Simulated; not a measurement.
# How long does r²SCAN take for CH4GaO?

CH4GaO (SMILES [OH2+][CH2][Ga]) has 7 atoms, and is taken here with a charge of +1 and with spin multiplicity 1. A run at the r²SCAN-D4/def2-SVP level (80 basis functions) took 1.7 s, on 2 threads of an Intel Xeon Platinum 8259CL (Cascade Lake).

Neighbour distances: Ga–C 2.40 Å, C–O 1.53 Å, O–H 0.98 Å, C–H 1.10 Å. Single points, run with an electronic-structure code. Each run used 2 threads of an Intel Xeon Platinum 8259CL (Cascade Lake).

| Method | Basis | Energy (hartree) | Wall time | Notes |
| --- | --- | --- | --- | --- |
| r²SCAN-D4 | def2-SVP (80 functions) | −2039.85134 | 1.7 s | no search from other starts |
| HF | STO-3G (32 functions) | −2014.16070 | 1.1 s |  |

No ratio is drawn from the two times, since the runs differ in settings.

The r²SCAN-D4/def2-SVP run was launched with `dft run input.yaml --threads 2 --pin off --max-ram 4350MiB --events-out events.jsonl --progress --plain --runs-dir runs`.

Times are wall-clock times, each measured once on a shared host, where other jobs can slow it. The times of the program are those of a development build of December 2026. Unless noted, its times include a search for a lower state from other starts. Results belong to these settings; their convergence is not shown here.
